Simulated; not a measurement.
Timings for C3H10OSi: revPBE and HSE06

C3H10OSi has 15 atoms, and is taken here with a charge of −1 and with spin multiplicity 2. A run at the HSE06-D3(BJ)-ATM/6-31++G** level (154 basis functions) took 26 s, on 4 threads of an Intel Xeon at 2.8 GHz.

Neighbour distances: Si–C 1.87 to 1.90 Å, C–O 1.40 to 1.41 Å, Si–H 1.49 Å, C–H 1.09 to 1.10 Å. Single point with forces, run with an electronic-structure code. Settings: aug-cc-pVTZ (464 functions); unrestricted; scalar-relativistic. revPBE-D4 took 2.2 min on 4 threads of an Intel Xeon at 2.8 GHz. Result: energy −485.65755 hartree.

Another geometry was used too. Neighbour distances: Si–C 1.89 to 1.95 Å, C–O 1.34 to 1.41 Å, Si–H 1.49 to 1.52 Å, C–H 1.04 to 1.17 Å. The geometry need not be a minimum. Single point, computed with an electronic-structure code. Settings: 6-31++G** (154 functions); unrestricted; scalar-relativistic. HSE06-D3(BJ)-ATM took 26 s on 4 threads of an Intel Xeon at 2.8 GHz. Result: energy −485.26607 hartree.

The HSE06-D3(BJ)-ATM/6-31++G** run was launched with:
    dft run in.yaml --threads 4 --pin off --events-out ev --progress --plain --max-ram 10444MiB

Times are wall-clock times, each measured once on a host shared with other jobs, which makes it rough. The program was a development build of December 2026, and later builds may differ in speed. Unless noted, its times include a search for a lower state from other starts. Results belong to these settings; their convergence is not shown here.
